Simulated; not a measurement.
Timings for NaSe: PBE, full CI and more

NaSe has 2 atoms, and is taken here with a charge of +1 and with spin multiplicity 3, which need not be its ground state. A run at the full CI/cc-pVDZ level (45 basis functions) needed 16 s, on 1 thread of an Arm Neoverse V1. Every run below took under a minute.

No bond of normal length joins Se and Na, which come within 3.66 Å. Single points, run with an electronic-structure code. Settings: cc-pVDZ (45 functions). Each run used 1 thread of an Arm Neoverse V1.

Method         Energy (hartree)  Correlation energy (hartree)  Wall time  Notes
PBE            −2563.07978       –                             3.5 s      unrestricted
B97M-V         −2563.08279       –                             19 s       unrestricted
r²SCAN         −2563.52015       –                             9.5 s      unrestricted
HF             −2561.48426       –                             1.2 s      unrestricted
B3LYP          −2563.60836       –                             2.8 s      unrestricted
PBE0           −2563.17668       –                             2.5 s      unrestricted
ωB97M-V        −2563.41803       –                             16 s       unrestricted
B2PLYP         −2563.02567       –                             4.1 s      19 frozen orbitals; unrestricted
RPA@PBE        −2561.61613       −0.14439                      8.0 s      19 frozen orbitals; unrestricted
MRCISD+Q(4,7)  −2561.57349       –                             3.0 s      frozen core; restricted open-shell; no search from other starts
CCSD(T)        −2561.57372       −0.08946                      2.7 s      19 frozen orbitals; unrestricted
CCSDT(Q)       −2561.57408       −0.08982                      6.0 s      19 frozen orbitals; unrestricted
full CI        −2561.57380       –                             16 s       19 frozen orbitals; restricted open-shell

No ratio to PBE is drawn for the higher levels, because of different settings or searches for a lower state. CCSDT(Q) lies 0.36 millihartree below CCSD(T).

The full CI run was launched with:
    dft run in.yaml --threads 1 --pin off --events-out ev --progress --plain --max-ram 2393MiB

Each time is the wall time of a single run on a host shared with other jobs, which makes it rough. The program was a development build of December 2026, and later builds may differ in speed. Unless noted, its times include a search for a lower state from other starts. Results belong to these settings; their convergence is not shown here.
